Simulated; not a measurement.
# BaIn2Te4 at 2 levels of theory: results, times and hardware

The system is a crystal of composition BaIn2Te4. A relaxation of cell and atoms at the r²SCAN+rVV10 level (7 atoms, 4×6×4 k mesh) finished in 2.4 min, on 2 threads of an AMD EPYC 7R13 (Zen 3). Every run below took under five minutes.

Starting cell: 7 atoms, space group P2/m, edges of 7.250, 4.368 and 8.407 Å, angles of 90°, 106.9° and 90°, 36.39 Å³ per atom. Relaxation of cell and atoms, computed with an electronic-structure code. Settings: plane waves to 500 eV with PAW; a 4×6×4 k mesh; no spin polarisation. r²SCAN+rVV10 took 2.4 min on 2 threads of an AMD EPYC 7R13 (Zen 3). Result: relaxed volume 36.96 Å³/atom, gap 0.54 eV.

Starting cell: 14 atoms, space group P1, edges of 7.240, 8.758 and 8.412 Å, angles of 88.7°, 107.8° and 92.2°, 36.25 Å³ per atom. Relaxation of cell and atoms, computed with an electronic-structure code. Further output: fields on a grid. Settings: plane waves to 420 eV with PAW; a 4×2×2 k mesh; no spin polarisation. PBEsol took 70 s on one NVIDIA H100 GPU and 2 threads of an AMD EPYC 7R13 (Zen 3). Result: relaxed volume 36.49 Å³/atom, gap 0.25 eV.

The r²SCAN+rVV10 run was launched with `dft run input.yaml --threads 2 --pin off --max-ram 20275MiB --backend cpu --events-out ev --progress --plain --runs-dir out`.

Times are wall-clock times, each measured once on a host shared with other jobs, which makes it rough. Other jobs may have used the GPU too. The program was a development build of December 2026, and later builds may differ in speed. Gaps are read on the k mesh, which can miss the band edges. The results hold for the settings shown, and need not be converged.
